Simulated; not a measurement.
# How long does r²SCAN take for Si3H8SO2?

Si3H8SO2 (SMILES O[SiH2]S[SiH2]O[SiH3]) has 14 atoms, and is taken here as neutral and with spin multiplicity 1. A run at the r²SCAN-D4/def2-SVP level (140 basis functions) took 2.0 s, on 4 threads of an Arm Neoverse V1. Every run below took under ten seconds.

Neighbour distances: Si–S 2.13 to 2.15 Å, Si–O 1.61 to 1.63 Å, Si–H 1.45 to 1.46 Å, O–H 0.95 Å. Single points, computed with an electronic-structure code. Hardware for each run: 4 threads of an Arm Neoverse V1.
- r²SCAN-D4 (def2-SVP, 140 functions; no search from other starts): 2.0 s; energy −1421.38904 hartree
- HF (STO-3G, 54 functions): 0.18 s; energy −1402.41847 hartree

No ratio is drawn from the two times, since the runs differ in settings.

The r²SCAN-D4/def2-SVP run was launched with `dft run input.yaml --threads 4 --pin off --max-ram 7830MiB --events-out events.jsonl --progress --plain --runs-dir runs`.

Times are wall-clock times, each measured once on a shared host, where other jobs can slow it. The times of the program are those of a development build of December 2026. Unless noted, its times include a search for a lower state from other starts. Results belong to these settings; their convergence is not shown here.
